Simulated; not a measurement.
# GeSiHSBr: results and run times by method

GeSiHSBr (SMILES [SiH]#[S]#[Ge][Br]) has 5 atoms, and is taken here as neutral and with spin multiplicity 1. A run at the r²SCAN-D4/def2-SVP level (105 basis functions) needed 7.5 s, on 1 thread of an AMD EPYC (Zen 3).

Neighbour distances: Ge–Br 2.39 Å, Ge–S 2.28 Å, Si–S 2.17 Å, Si–H 1.48 Å. Single points, run with an electronic-structure code. Each one ran with 1 thread of an AMD EPYC (Zen 3).

| Method | Basis | Energy (hartree) | HOMO–LUMO gap (eV) | Wall time | Notes |
| --- | --- | --- | --- | --- | --- |
| r²SCAN-D4 | def2-SVP (105 functions) | −5338.63655 | 2.55 | 7.5 s | no search from other starts |
| HF | STO-3G (55 functions) | −5275.77996 | – | 2.0 s |  |

No ratio is drawn from the two times, since the runs differ in settings.

The r²SCAN-D4/def2-SVP run was launched with `dft run input.yaml --threads 1 --pin off --max-ram 2610MiB --events-out events.jsonl --progress --plain --runs-dir runs`.

Times are wall-clock times, each measured once on a shared host, where other jobs can slow it. The times of the program are those of a development build of December 2026. Unless noted, its times include a search for a lower state from other starts. The results hold for the settings shown, and need not be converged.
